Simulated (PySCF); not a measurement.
# Timings for TmNH6O3: PBE and TPSS

TmNH6O3 has 11 atoms, and is taken here as neutral and with spin multiplicity 1. A run at the TPSS level (119 basis functions) took 13 s in PySCF, on 2 threads of an Arm Neoverse V1, building on an earlier run.

Neighbour distances: Tm–O 2.03 Å, Tm–N 2.46 Å, O–H 0.95 Å, N–H 1.02 Å. Single points with forces, run with PySCF 2.14.0. Settings: Tm lcecp-1-SVP with ECP58, O def2-SVP, H def2-SVP, N def2-SVP (119 functions); density fitting; 12 f electrons in the core, outside the multiplicity; started from an earlier run. Each one ran with 2 threads of an Arm Neoverse V1.

| Method | Energy (hartree) | HOMO–LUMO gap (eV) | Dipole (D) | Wall time |
| --- | --- | --- | --- | --- |
| PBE | −322.57040 | 4.47 | 4.18 | 8.0 s |
| TPSS | −322.89626 | 4.79 | 4.16 | 13 s |

No cost ratio is given, because of a start from an earlier run.

The TPSS run was launched with `OMP_NUM_THREADS=2 python run.py`.

Each time is the wall time of a single run on a shared host, where other jobs can slow it. Results belong to these settings; their convergence is not shown here.
